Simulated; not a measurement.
# How long does PBE0 take for Ga12N12H32?

Ga12N12H32 has 56 atoms, and is taken here with a charge of −1 and with spin multiplicity 2. A run at the PBE0-D4/def2-TZVP level (1140 basis functions) took 33 s, on one NVIDIA H100 GPU and 11 threads of an AMD EPYC 7R13 (Zen 3). Every run below took under a minute.

Neighbour distances: Ga–N 1.92 to 2.05 Å, Ga–H 1.57 to 1.61 Å, N–H 1.03 to 1.04 Å. Single points, run with an electronic-structure code. Settings: def2-TZVP (1140 functions); unrestricted; no search from other starts; density fitting. Each run used one NVIDIA H100 GPU and 11 threads of an AMD EPYC 7R13 (Zen 3).
- PBE-D4 (started from an earlier run): 15 s; energy −23771.35596 hartree
- CAM-B3LYP-D4 (started from an earlier run): 37 s; energy −23776.81455 hartree
- PBE0-D4: 33 s; energy −23771.87599 hartree

No ratio to PBE-D4 is drawn for CAM-B3LYP-D4 or PBE0-D4, because of different settings or a start from an earlier run. The highest filled level lies above zero in at least one run, where the extra charge is then held only by the finite basis.

The PBE0-D4 run was launched with `dft run in.yaml --threads 11 --pin off --events-out ev --progress --plain --max-ram 174080MiB --backend cuda --devices 0, --max-vram 75GiB`.

Each time is the wall time of a single run on a host shared with other jobs, which makes it rough. The program was a development build of December 2026, and later builds may differ in speed. The results hold for the settings shown, and need not be converged.
